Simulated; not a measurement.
# The cost of calculations on Ga2SiH5F

Ga2SiH5F has 9 atoms, and is taken here as neutral and with spin multiplicity 1. A run at the r²SCAN-D4/def2-SVP level (121 basis functions) took 1.3 s, on 2 threads of an Intel Xeon 6975P-C (Granite Rapids). Every run below took under ten seconds.

Neighbour distances include: Ga–Ga 2.66 Å, Ga–Si 2.66 Å, Ga–F 1.87 Å, Ga–H 1.57 Å. Single points, run with an electronic-structure code. Each one ran with 2 threads of an Intel Xeon 6975P-C (Granite Rapids).
- r²SCAN-D4 (def2-SVP, 121 functions; no search from other starts): 1.3 s; energy −4241.25904 hartree, HOMO–LUMO gap 2.31 eV
- HF (STO-3G, 55 functions): 0.95 s; energy −4188.17440 hartree

No ratio is drawn from the two times, since the runs differ in settings.

The r²SCAN-D4/def2-SVP run was launched with `dft run input.yaml --threads 2 --pin off --max-ram 4350MiB --events-out events.jsonl --progress --plain --runs-dir runs`.

Times are wall-clock times, each measured once on a shared host, where other jobs can slow it. The times of the program are those of a development build of December 2026. Unless noted, its times include a search for a lower state from other starts. Results belong to these settings; their convergence is not shown here.
